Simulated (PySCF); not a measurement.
# What ωB97X-D and PBE0 cost for C4H13OPSi2

C4H13OPSi2 (SMILES CC(=O)CP([SiH3])C[SiH3]) has 21 atoms, and is taken here as neutral and with spin multiplicity 1. An NMR calculation at the PBE0/pcSseg-1 level (222 basis functions) finished in 24 s in PySCF, on 1 thread of an AMD EPYC 9R45 (Zen 5). Every run below took under a minute.

Neighbour distances include: Si–P 2.27 Å, C–P 1.87 Å, Si–C 1.89 Å, C–O 1.21 Å. NMR calculations, run with PySCF 2.14.0 (with in-house routines). Settings: pcSseg-1 (222 functions); density fitting. Hardware for each run: 1 thread of an AMD EPYC 9R45 (Zen 5).

| Method | Mean C shielding (ppm) | Mean H shielding (ppm) | HOMO–LUMO gap (eV) | Wall time | Notes |
| --- | --- | --- | --- | --- | --- |
| PBE0 | 109.7 | 28.29 | 6.08 | 24 s | continuum solvent, methanol |
| ωB97X-D | 111.3 | 28.59 | 9.53 | 31 s |  |

No ratio is drawn from the two times, since the runs differ in settings.

Each time is the wall time of a single run on a host shared with other jobs, which makes it rough. Results belong to these settings; their convergence is not shown here.
